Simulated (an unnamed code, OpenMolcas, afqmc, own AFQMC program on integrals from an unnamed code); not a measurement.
# The cost of calculations on BH2O

BH2O has 4 atoms, and is taken here with a charge of +1 and with spin multiplicity 1. A run at the CCSD(T)/def2-QZVPP level (174 basis functions) finished in 11 s in the unnamed code, on 1 thread of an Arm Neoverse V2.

Neighbour distances: B–O 1.33 Å, O–H 0.96 Å, B–H 1.20 Å. Single points, computed with the unnamed code.

| Method | Basis | Energy (hartree) | Correlation energy (hartree) | HOMO–LUMO gap (eV) | Wall time | Hardware | Notes |
| --- | --- | --- | --- | --- | --- | --- | --- |
| PBE | cc-pVDZ (38 functions) | −100.80700 | – | 5.43 | 0.30 s | 1 thread, AMD EPYC 7B13 (Zen 3) |  |
| revPBE | cc-pVDZ (38 functions) | −100.90362 | – | – | 0.30 s | 1 thread, AMD EPYC 7B13 (Zen 3) |  |
| r²SCAN | cc-pVDZ (38 functions) | −100.87327 | – | – | 0.84 s | 1 thread, AMD EPYC 7B13 (Zen 3) | also forces |
| HF | cc-pVDZ (38 functions) | −100.39510 | – | – | 0.18 s | 1 thread, AMD EPYC 7B13 (Zen 3) | unrestricted |
| B3LYP | cc-pVDZ (38 functions) | −100.93431 | – | – | 0.36 s | 1 thread, AMD EPYC 7B13 (Zen 3) |  |
| PBE0 | cc-pVDZ (38 functions) | −100.81011 | – | 8.13 | 0.48 s | 1 thread, AMD EPYC 7B13 (Zen 3) | also forces |
| r²SCANh | cc-pVDZ (38 functions) | −100.86707 | – | – | 0.69 s | 1 thread, AMD EPYC 7B13 (Zen 3) |  |
| B2PLYP | cc-pVDZ (38 functions) | −100.84082 | – | – | 0.54 s | 1 thread, AMD EPYC 7B13 (Zen 3) | 2 frozen orbitals |
| MP2 | cc-pVDZ (38 functions) | −100.65380 | −0.25871 | – | 0.24 s | 1 thread, AMD EPYC 7B13 (Zen 3) | 2 frozen orbitals; unrestricted |
| RPA@PBE | cc-pVDZ (38 functions) | −100.79372 | −0.41798 | – | 0.51 s | 1 thread, AMD EPYC 7B13 (Zen 3) | 2 frozen orbitals |
| CCSD(T) | cc-pVDZ (38 functions) | −100.67604 | −0.28094 | – | 0.63 s | 1 thread, AMD EPYC 7B13 (Zen 3) | 2 frozen orbitals; also forces |
| CCSD(T) | def2-QZVPP (174 functions) | −100.80068 | −0.36381 | – | 11 s | 1 thread, Arm Neoverse V2 | 2 frozen orbitals |
| BCCD(T) | cc-pVDZ (38 functions) | −100.67611 | −0.28101 | – | 0.42 s | 1 thread, AMD EPYC 7B13 (Zen 3) | 2 frozen orbitals |
| CCSDT(Q) | cc-pVDZ (38 functions) | −100.67750 | −0.28241 | – | 3.4 s | 1 thread, AMD EPYC 7B13 (Zen 3) | 2 frozen orbitals |
| CCSDTQ | cc-pVDZ (38 functions) | −100.67732 | −0.28222 | – | 8.5 s | 1 × NVIDIA H100 + 1 thread, AMD EPYC 7R13 (Zen 3) | 2 frozen orbitals |

No ratio to PBE/cc-pVDZ is drawn for the higher levels, because of different hardware or settings or a very short run. CCSDTQ/cc-pVDZ lies 1.28 millihartree below CCSD(T)/cc-pVDZ.

The geometry is the same as above. Single point, run with afqmc (an in-house AFQMC program). Settings: cc-pVDZ (38 functions); 10 correlated electrons; integrals made beforehand. AFQMC/HF (phaseless, with the HF trial state; statistical error 0.93 millihartree) result: energy −100.68554 hartree.

Neighbour distances: B–O 1.33 Å, O–H 0.96 Å, B–H 1.20 Å. Single points, computed with the unnamed code.

| Method | Basis | Energy (hartree) | HOMO–LUMO gap (eV) | Wall time | Hardware | Notes |
| --- | --- | --- | --- | --- | --- | --- |
| PBE | cc-pVTZ (88 functions) | −100.84135 | 5.45 | 2.4 s | 1 thread, Arm Neoverse V1 |  |
| full CI | STO-3G (12 functions) | −99.22705 | – | 0.36 s | 1 thread, Arm Neoverse V2 | 2 frozen orbitals |

No ratio is drawn from the two times, since the runs differ in hardware and settings.

The geometry is the same as just above. Single points, run with OpenMolcas 26.06. Settings: cc-pVTZ (88 functions). Each run used 1 thread of an Arm Neoverse V2.

| Method | Energy (hartree) | Correlation energy (hartree) | HOMO–LUMO gap (eV) | Notes |
| --- | --- | --- | --- | --- |
| PBE | −100.84135 | – | 5.45 |  |
| r²SCAN | −100.90743 | – | 6.11 |  |
| HF | −100.42805 | – | 16.05 |  |
| PBE0 | −100.84292 | – | 8.15 |  |
| B2PLYP | −100.89364 | – | – | 2 frozen orbitals |
| MP2 | −100.74874 | −0.32070 | – | 2 frozen orbitals |
| CCSD(T) | −100.77175 | −0.34370 | – | 2 frozen orbitals |

MP2 gives 93 % of the correlation energy of CCSD(T).

The CCSD(T)/def2-QZVPP run was launched with `dft run in.yaml --threads 1 --pin off --events-out ev --progress --plain --max-ram 2393MiB`.

Each time is the wall time of a single run on a shared host, where other jobs can slow it. Other jobs may have used the GPU too. The times of the unnamed code are those of a development build of December 2026. Unless noted, its times include a search for a lower state from other starts. The results hold for the settings shown, and need not be converged.
